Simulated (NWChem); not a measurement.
# How long does MP2 take for MgNH2F?

MgNH2F has 5 atoms, and is taken here with a charge of −1 and with spin multiplicity 2. A run at the MP2/pcseg-1 level (48 basis functions) needed 3.3 s in NWChem, on 1 thread of an Intel Xeon Platinum 8581C (Emerald Rapids). Every run below took under ten minutes.

Neighbour distances: Mg–F 1.76 Å, Mg–N 1.88 Å, N–H 1.01 Å. Single points, computed with NWChem 7.3.0. Settings: unrestricted.

| Method | Basis | Energy (hartree) | Correlation energy (hartree) | Wall time | Hardware | Notes |
| --- | --- | --- | --- | --- | --- | --- |
| M06-SX | x2c-TZVPall-2c (109 functions) | −356.30787 | – | 5.0 min | 1 thread, Intel Xeon Platinum 8175M (Skylake) | DKH3; also forces |
| MP2 | pcseg-1 (48 functions) | −355.02541 | −0.39535 | 3.3 s | 1 thread, Intel Xeon Platinum 8581C (Emerald Rapids) | 3 frozen orbitals |

No ratio is drawn from the two times, since the runs differ in hardware and settings. The highest filled level lies above zero in at least one run, where the extra charge is then held only by the finite basis.

The MP2/pcseg-1 run was launched with `nwchem calc.nw > calc.out`.

Each time is the wall time of a single run on a host shared with other jobs, which makes it rough. The results hold for the settings shown, and need not be converged.
